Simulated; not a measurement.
How long does CCSD(T) take for C2H5CuO?

C2H5CuO has 9 atoms, and is taken here as neutral and with spin multiplicity 1. A run at the CCSD(T)/def2-TZVPP level (227 basis functions) took 9.9 min, on 4 threads of an Arm Neoverse N1, building on an earlier run.

Neighbour distances include: Cu–O 1.77 Å, Cu–C 2.02 Å, C–C 1.38 Å, O–H 0.96 Å. Single points, computed with an electronic-structure code. Settings: no search from other starts. Each one ran with 4 threads of an Arm Neoverse N1.

Method    Basis                       Energy (hartree)  Correlation energy (hartree)  HOMO–LUMO gap (eV)  Wall time  Notes
LDA       def2-TZVP (168 functions)   −1791.00438       –                             3.11                1.4 s      started from an earlier run
PBE-D4    def2-TZVP (168 functions)   −1794.62185       –                             3.12                2.4 s      started from an earlier run
r²SCAN    6-31G* (86 functions)       −1806.20089       –                             –                   3.0 s      scalar-relativistic
HSE06-D4  def2-TZVP (168 functions)   −1794.60224       –                             4.42                3.6 s      started from an earlier run
PBE0-D4   def2-TZVP (168 functions)   −1794.61384       –                             5.20                3.4 s      started from an earlier run
ωB97M-V   def2-TZVP (168 functions)   −1794.87362       –                             9.60                11 s       started from an earlier run
MP2       def2-TZVP (168 functions)   −1793.52985       −1.06457                      –                   3.0 s      12 frozen orbitals; started from an earlier run
RPA@PBE   def2-TZVP (168 functions)   −1793.88891       −1.50541                      –                   5.5 s      12 frozen orbitals; started from an earlier run
CCSD(T)   def2-TZVPP (227 functions)  −1793.61294       −1.14254                      –                   9.9 min    12 frozen orbitals; started from an earlier run

No ratio to PBE-D4/def2-TZVP is drawn for the higher levels, because of different settings or a start from an earlier run.

The CCSD(T)/def2-TZVPP run was launched with:
    dft run in.yaml --threads 4 --pin off --events-out ev --progress --plain --max-ram 3916MiB

Times are wall-clock times, each measured once on a host shared with other jobs, which makes it rough. The program was a development build of December 2026, and later builds may differ in speed. The results hold for the settings shown, and need not be converged.
